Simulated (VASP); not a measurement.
# Be12CO: results and run times by method

The system is a slab of composition Be12CO. A run at the r²SCAN level (14 atoms, 5×5×1 k mesh) finished in 9.9 min in VASP, with 1 MPI rank on an AMD EPYC 7R13 (Zen 3).

Cell: 14 atoms, edges of 4.580, 4.580 and 14.588 Å, angles of 90°, 90° and 60°. Single point with forces, stress and fields on a grid, run with VASP 6.6.1. Settings: plane waves to 520 eV with PAW (Be, C, O); a 6×6×1 k mesh; no spin polarisation. PBE-D3(BJ) took 4.0 min with 1 MPI rank on an Intel Xeon Platinum 8259CL (Cascade Lake). Result: gap 0.37 eV, largest force 0.672 eV/Å.

The forces show that the atoms are well away from equilibrium.

Cell: 14 atoms, edges of 4.580, 4.580 and 14.588 Å, angles of 90°, 90° and 60°. Its atoms' positions may differ from those above. Single point with forces, stress and fields on a grid, computed with VASP 6.6.1. Settings: plane waves to 580 eV with PAW (Be, C, O); a 5×5×1 k mesh; no spin polarisation. r²SCAN took 9.9 min with 1 MPI rank on an AMD EPYC 7R13 (Zen 3). Result: no gap, largest force 0.493 eV/Å.

The time of r²SCAN includes a first step with PBE, which took 2.8 min. A busy host probably lengthened the run of r²SCAN.

Each step of the r²SCAN run was launched with `mpirun -np 1 vasp_std > vasp.out`.

Each time is the wall time of a single run on a host shared with other jobs, which makes it rough. Gaps lie between the cell's highest filled and lowest empty level on the k mesh. Results belong to these settings; their convergence is not shown here.
